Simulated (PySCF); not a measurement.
# C5H7NSSi: results and run times by method

C5H7NSSi (SMILES N#C[SiH]1C=CCCS1) has 15 atoms, and is taken here as neutral and with spin multiplicity 1. A run at the PBE0/def2-SVP level (155 basis functions) needed 13 s in PySCF, on 1 thread of an Intel Xeon Platinum 8259CL (Cascade Lake).

Neighbour distances include: Si–S 2.14 Å, C–S 1.83 Å, Si–C 1.86 to 1.87 Å, C–N 1.14 Å. NMR calculation, run with PySCF 2.14.0 (with in-house routines). Settings: pcSseg-1 (185 functions); density fitting. ωB97X-D took 48 s on 1 thread of an Intel Xeon Platinum 8259CL (Cascade Lake). Result: mean C shielding 93.0 ppm, mean H shielding 27.75 ppm, HOMO–LUMO gap 9.86 eV.

The geometry is the same as above. Single point, run with PySCF 2.14.0 (with in-house routines). Settings: def2-SVP (155 functions); density fitting. PBE0 took 13 s on 1 thread of an Intel Xeon Platinum 8259CL (Cascade Lake). Result: energy −936.22767 hartree, HOMO–LUMO gap 6.23 eV, dipole 5.27 D.

Each time is the wall time of a single run on a shared host, where other jobs can slow it. The results hold for the settings shown, and need not be converged.
